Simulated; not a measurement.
CH7AlOSi: results and run times by method

CH7AlOSi has 11 atoms, and is taken here with a charge of +1 and with spin multiplicity 2. A run at the LC-ωPBE/def2-TZVPP level (244 basis functions) finished in 32 s, on 2 threads of an Arm Neoverse V1. Every run below took under a minute.

Neighbour distances include: Al–Si 2.46 Å, Al–O 2.00 Å, Si–C 1.94 Å, C–O 1.47 Å. Single point with forces, run with an electronic-structure code. Settings: aug-cc-pVTZ (353 functions); restricted open-shell. revPBE-D3(BJ)-ATM took 42 s on 2 threads of an Arm Neoverse V1. Result: energy −649.06240 hartree.

Another geometry was used too. Neighbour distances: O–H 1.20 Å. No bond of normal length joins its 10 pieces, which come within 1.36 Å. The geometry need not be a minimum. Single point, computed with an electronic-structure code. Settings: def2-TZVPP (244 functions); restricted open-shell; no search from other starts. LC-ωPBE took 32 s on 2 threads of an Arm Neoverse V1. Result: energy −648.61056 hartree.

The LC-ωPBE/def2-TZVPP run was launched with:
    dft run in.yaml --threads 2 --pin off --events-out ev --progress --plain --max-ram 4352MiB

Times are wall-clock times, each measured once on a host shared with other jobs, which makes it rough. The program was a development build of December 2026, and later builds may differ in speed. Unless noted, its times include a search for a lower state from other starts. The results hold for the settings shown, and need not be converged.
